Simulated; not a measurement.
The cost of calculations on C2H7OSc

C2H7OSc (SMILES [CH3][Sc]([CH3])[OH]) has 11 atoms, and is taken here as neutral and with spin multiplicity 1. A run at the CCSD(T)/def2-TZVPP level (255 basis functions) took 2.4 min, on 4 threads of an Arm Neoverse V2.

Neighbour distances: Sc–O 1.86 Å, Sc–C 2.20 Å, O–H 0.95 Å, C–H 1.10 Å. Single points, run with an electronic-structure code. Hardware for each run: 4 threads of an Arm Neoverse V2.

Method      Basis                       Energy (hartree)  Correlation energy (hartree)  HOMO–LUMO gap (eV)  Dipole (D)  Wall time  Notes
BLYP-D4     def2-TZVPP (255 functions)  −916.43907        –                             2.41                –           2.2 s
revPBE-D4   def2-TZVPP (255 functions)  −916.33820        –                             2.67                –           2.0 s
B97M-V      def2-TZVPP (255 functions)  −916.25209        –                             3.05                –           7.5 s
r²SCAN-D4   def2-TZVPP (255 functions)  −916.34812        –                             3.18                1.53        4.1 s      also forces
HF          def2-SVP (108 functions)    −914.27242        –                             –                   1.81        0.60 s     also forces
HSE06-D4    def2-TZVPP (255 functions)  −916.08062        –                             4.10                –           2.9 s
PBE0-D4     def2-TZVPP (255 functions)  −916.09824        –                             4.88                –           2.6 s
r²SCANh-D4  def2-TZVPP (255 functions)  −916.33329        –                             4.03                –           4.3 s
PBE-QIDH    def2-TZVPP (255 functions)  −915.96345        –                             –                   –           4.9 s      8 frozen orbitals
MP2         def2-QZVPP (474 functions)  −915.57499        −0.99550                      –                   –           15 s       8 frozen orbitals
RPA@PBE     def2-TZVPP (255 functions)  −915.96934        −1.48291                      –                   –           5.5 s      8 frozen orbitals
CCSD(T)     def2-TZVPP (255 functions)  −915.54663        −0.98840                      –                   –           2.4 min    8 frozen orbitals

With matching settings and hardware, PBE-QIDH/def2-TZVPP took about 2.2 times as long as BLYP-D4/def2-TZVPP, RPA@PBE/def2-TZVPP about 2.5 times and CCSD(T)/def2-TZVPP about 65 times. No ratio to BLYP-D4/def2-TZVPP is drawn for r²SCAN-D4/def2-TZVPP or MP2/def2-QZVPP, since the runs differ in settings.

The CCSD(T)/def2-TZVPP run was launched with:
    dft run in.yaml --threads 4 --pin off --events-out ev --progress --plain --max-ram 10444MiB

Each time is the wall time of a single run on a shared host, where other jobs can slow it. The times of the program are those of a development build of December 2026. Unless noted, its times include a search for a lower state from other starts. The results hold for the settings shown, and need not be converged.
